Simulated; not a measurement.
# What r²SCAN and CCSD(T) cost for C3H11AlSi

C3H11AlSi (SMILES [CH3][Al]([CH3])[CH2][SiH3]) has 16 atoms, and is taken here as neutral and with spin multiplicity 1. A run at the CCSD(T)/def2-SVP level (133 basis functions) took 41 s, on 2 threads of an AMD EPYC (Zen 3).

Neighbour distances: Si–C 1.88 Å, Al–C 1.97 to 1.98 Å, Si–H 1.51 Å, C–H 1.11 Å. Single points, run with an electronic-structure code. Hardware for each run: 2 threads of an AMD EPYC (Zen 3).

| Method | Basis | Energy (hartree) | Correlation energy (hartree) | Wall time | Notes |
| --- | --- | --- | --- | --- | --- |
| MP2 | def2-TZVPP (331 functions) | −651.68701 | −0.74799 | 27 s | 13 frozen orbitals |
| CCSD(T) | def2-SVP (133 functions) | −651.32367 | −0.70190 | 41 s | 13 frozen orbitals |

No cost ratio is given, since the runs differ in settings.

Another geometry was used too. Neighbour distances: Si–C 1.90 Å, Al–C 1.99 to 2.00 Å, Si–H 1.47 Å, C–H 1.10 Å. Single point, run with an electronic-structure code. Settings: def2-SVP (133 functions); no search from other starts. r²SCAN-D4 took 6.3 s on 2 threads of an AMD EPYC (Zen 3). Result: energy −652.48589 hartree, HOMO–LUMO gap 5.43 eV.

The CCSD(T)/def2-SVP run was launched with `dft run input.yaml --threads 2 --pin off --max-ram 5220MiB --events-out events.jsonl --progress --plain --runs-dir runs`.

Times are wall-clock times, each measured once on a shared host, where other jobs can slow it. The program was a development build of December 2026, and later builds may differ in speed. Unless noted, its times include a search for a lower state from other starts. The results hold for the settings shown, and need not be converged.
